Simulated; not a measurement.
# CH2AlF at 11 levels of theory: results, times and hardware

CH2AlF has 5 atoms, and is taken here as neutral and with spin multiplicity 1. A run at the CCSD(T)/def2-SVP level (56 basis functions) took 1.0 s, on 1 thread of an Arm Neoverse V1. Every run below took under ten seconds.

Neighbour distances: Al–F 1.66 Å, Al–C 1.82 Å, C–H 1.10 Å. Single points, run with an electronic-structure code. Settings: def2-SVP (56 functions). Hardware for each run: 1 thread of an Arm Neoverse V1.

| Method | Energy (hartree) | Correlation energy (hartree) | Wall time | Notes |
| --- | --- | --- | --- | --- |
| PBE | −381.08805 | – | 0.89 s |  |
| SVWN5 | −379.31878 | – | 0.54 s |  |
| r²SCAN | −381.27831 | – | 2.0 s |  |
| HF | −380.16768 | – | 0.36 s |  |
| CAM-B3LYP | −381.32360 | – | 1.1 s |  |
| PBE0-D4 | −381.11294 | – | 0.91 s |  |
| ωB97M-V | −381.30717 | – | 5.1 s |  |
| B2PLYP | −381.13569 | – | 1.5 s | 7 frozen orbitals |
| MP2 | −380.55743 | −0.38975 | 0.44 s | 7 frozen orbitals |
| RPA@PBE | −380.75552 | −0.61600 | 2.2 s | 7 frozen orbitals |
| CCSD(T) | −380.59048 | −0.42280 | 1.0 s | 7 frozen orbitals |

At the same numerical settings on the same kind of machine, ωB97M-V took about 2.5 times as long as r²SCAN, and B2PLYP about 0.73 times. A ratio under one can come from fewer iterations or a quieter host. No ratio to r²SCAN is drawn for some of the others, because of different settings or a very short run. MP2 gives 92 % of the correlation energy of CCSD(T).

The CCSD(T) run was launched with `dft run run.yaml --threads 1 --pin off --max-ram 3480MiB --events-out events.jsonl --progress --plain --runs-dir runs`.

Each time is the wall time of a single run on a host shared with other jobs, which makes it rough. The program was a development build of December 2026, and later builds may differ in speed. Unless noted, its times include a search for a lower state from other starts. Results belong to these settings; their convergence is not shown here.
